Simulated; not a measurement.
# C12H14In2: results and run times by method

C12H14In2 has 28 atoms, and is taken here with a charge of −1 and with spin multiplicity 2. A run at the PBE0-D4/def2-SVP level (290 basis functions) needed 33 s, on 4 threads of an Arm Neoverse V1.

Neighbour distances include: In–In 3.35 Å, In–C 2.23 to 2.72 Å, C–C 1.40 to 1.42 Å, In–H 1.74 Å. Single points, computed with an electronic-structure code. Settings: unrestricted; no search from other starts. Each one ran with 4 threads of an Arm Neoverse V1.
- PBE-D4 (def2-SVP, 290 functions; core potential; started from an earlier run): 15 s; energy −845.00857 hartree
- PBEsol (STO-3G, 128 functions): 13 s; energy −11820.76245 hartree
- PBE0-D4 (def2-SVP, 290 functions; core potential): 33 s; energy −845.05394 hartree

No ratio to PBE-D4/def2-SVP is drawn for PBE0-D4/def2-SVP, since the runs differ in settings. The highest filled level lies above zero in at least one run, where the extra charge is then held only by the finite basis.

The PBE0-D4/def2-SVP run was launched with `dft run in.yaml --threads 4 --pin off --events-out ev --progress --plain --max-ram 6963MiB`.

Times are wall-clock times, each measured once on a shared host, where other jobs can slow it. The program was a development build of December 2026, and later builds may differ in speed. The results hold for the settings shown, and need not be converged.
